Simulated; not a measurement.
# MoF6 at 5 levels of theory: results, times and hardware

The system is a crystal of composition MoF6. A run at the HSE06 level (7 atoms, 4×4×4 k mesh) needed 46 s, on 4 threads of an Arm Neoverse V1. Every run below took under a minute.

Cell: 7 atoms, space group Im-3m, edges of 5.468 Å, angles of 109.5°, 17.98 Å³ per atom. Single points with forces, stress and bands on a path, computed with an electronic-structure code. Settings: no spin polarisation. Hardware for each run: 4 threads of an Arm Neoverse V1.

| Method | Basis | k mesh | Gap (eV) | Pressure (GPa) | Largest force (eV/Å) | Wall time | Notes |
| --- | --- | --- | --- | --- | --- | --- | --- |
| PBE | PAW, 420 eV | 6×6×6 | 4.35 | 3.4 | 0.460 | 2.3 s |  |
| r²SCAN | PAW, 500 eV | 6×6×6 | 4.72 | 0.5 | 0.008 | 3.4 s |  |
| HSE06 | PAW, 420 eV | 4×4×4 | 6.10 | −1.5 | 0.575 | 46 s | also fields on a grid |
| PBE0 | PAW, 420 eV | 4×4×4 | 6.90 | −1.5 | 0.572 | 45 s |  |

No ratio to PBE is drawn for r²SCAN, HSE06 or PBE0, since the runs differ in settings.

Starting cell: 7 atoms, space group Im-3m, edges of 5.894 Å, angles of 109.5°, 22.51 Å³ per atom. Relaxation of cell and atoms, computed with an electronic-structure code. Further output: fields on a grid. Settings: plane waves to 500 eV with PAW; a 6×6×6 k mesh; no spin polarisation. r²SCAN+rVV10 took 38 s on 4 threads of an Arm Neoverse V2. Result: relaxed volume 18.07 Å³/atom, gap 4.72 eV.

The HSE06 run was launched with `dft run input.yaml --threads 4 --pin off --max-ram 5529MiB --backend cpu --events-out ev --progress --plain --runs-dir out`.

Times are wall-clock times, each measured once on a shared host, where other jobs can slow it. The times of the program are those of a development build of December 2026. Gaps are read on the k mesh, which can miss the band edges. Results belong to these settings; their convergence is not shown here.
